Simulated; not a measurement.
# Timings for C2H5BS: LDA, CCSD(T) and more

C2H5BS (SMILES BSC=C) has 9 atoms, and is taken here as neutral and with spin multiplicity 1. A run at the CCSD(T)/def2-TZVPP level (205 basis functions) finished in 49 s, on 2 threads of an AMD EPYC 7B13 (Zen 3). Every run below took under a minute.

Neighbour distances include: C–S 1.76 Å, B–S 1.76 Å, C–C 1.33 Å, C–H 1.08 Å. Single points, computed with an electronic-structure code. Each one ran with 2 threads of an AMD EPYC 7B13 (Zen 3).

| Method | Basis | Energy (hartree) | Correlation energy (hartree) | HOMO–LUMO gap (eV) | Dipole (D) | Wall time | Notes |
| --- | --- | --- | --- | --- | --- | --- | --- |
| LDA | def2-TZVPP (205 functions) | −499.88539 | – | 3.91 | – | 1.1 s |  |
| revPBE-D4 | def2-TZVPP (205 functions) | −502.21560 | – | 4.00 | – | 1.8 s |  |
| B97M-V | def2-TZVPP (205 functions) | −502.20929 | – | 4.42 | – | 7.0 s |  |
| r²SCAN-D4 | def2-TZVPP (205 functions) | −502.20215 | – | 4.41 | 1.33 | 3.8 s | also forces |
| HSE06-D4 | def2-TZVPP (205 functions) | −502.01109 | – | 5.12 | – | 2.7 s |  |
| PBE0-D4 | def2-TZVPP (205 functions) | −502.02556 | – | 5.89 | – | 2.6 s |  |
| r²SCANh-D4 | def2-TZVPP (205 functions) | −502.19624 | – | 5.11 | – | 4.0 s |  |
| B2PLYP | def2-TZVPP (205 functions) | −502.06842 | – | – | – | 4.9 s | 8 frozen orbitals |
| MP2 | def2-QZVPP (391 functions) | −501.56000 | −0.64511 | – | – | 18 s | 8 frozen orbitals |
| RPA@PBE | def2-TZVPP (205 functions) | −501.89142 | −1.03641 | – | – | 4.2 s | 8 frozen orbitals |
| CCSD(T) | def2-TZVPP (205 functions) | −501.57643 | −0.67740 | – | – | 49 s | 8 frozen orbitals |

At the same numerical settings on the same kind of machine, B2PLYP/def2-TZVPP took about 4.2 times as long as LDA/def2-TZVPP, RPA@PBE/def2-TZVPP about 3.6 times and CCSD(T)/def2-TZVPP about 43 times. No ratio to LDA/def2-TZVPP is drawn for r²SCAN-D4/def2-TZVPP or MP2/def2-QZVPP, since the runs differ in settings.

Another geometry was used too. Neighbour distances include: C–S 1.64 Å, B–S 2.25 Å, C–C 1.33 Å, C–H 0.99 to 1.25 Å. No bond of normal length joins C2H4BS and H, which come within 1.45 Å. The geometry need not be a minimum. Single point, computed with an electronic-structure code. Settings: 6-31G (50 functions). CCSDT (8 frozen orbitals) took 38 s on 2 threads of an AMD EPYC 7B13 (Zen 3). Result: energy −500.60838 hartree, correlation energy −0.34963 hartree.

The CCSD(T)/def2-TZVPP run was launched with `dft run in.yaml --threads 2 --pin off --events-out ev --progress --plain --max-ram 4352MiB`.

Times are wall-clock times, each measured once on a shared host, where other jobs can slow it. The times of the program are those of a development build of December 2026. Unless noted, its times include a search for a lower state from other starts. The results hold for the settings shown, and need not be converged.
